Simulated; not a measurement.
BeCd2S3 at 2 levels of theory: results, times and hardware

The system is a crystal of composition BeCd2S3. A run at the r²SCAN level (12 atoms, 6×6×4 k mesh) took 1.8 min, on 1 thread of an Intel Xeon at 2.7 GHz. Every run below took under ten minutes.

Cell: 12 atoms, space group Cc, edges of 6.857, 6.857 and 6.680 Å, angles of 98.7°, 98.7° and 120.9°, 21.37 Å³ per atom. Single points with forces and stress, run with an electronic-structure code. Settings: a 6×6×4 k mesh; no spin polarisation. Each run used 1 thread of an Intel Xeon at 2.7 GHz.

Method  Basis        Gap (eV)  Pressure (GPa)  Largest force (eV/Å)  Wall time  Notes
PBE     PAW, 420 eV  1.82      0.0             0.008                 6.9 min    also bands on a path, DOS, populations and fields on a grid
r²SCAN  PAW, 500 eV  2.29      −1.3            0.108                 1.8 min

No ratio is drawn from the two times, since the runs differ in settings.

The r²SCAN run was launched with:
    dft run input.yaml --threads 1 --pin off --max-ram 2560MiB --backend cpu --events-out ev --progress --plain --runs-dir out

Each time is the wall time of a single run on a host shared with other jobs, which makes it rough. The times of the program are those of a development build of December 2026. Gaps are read on the k mesh, which can miss the band edges. Results belong to these settings; their convergence is not shown here.
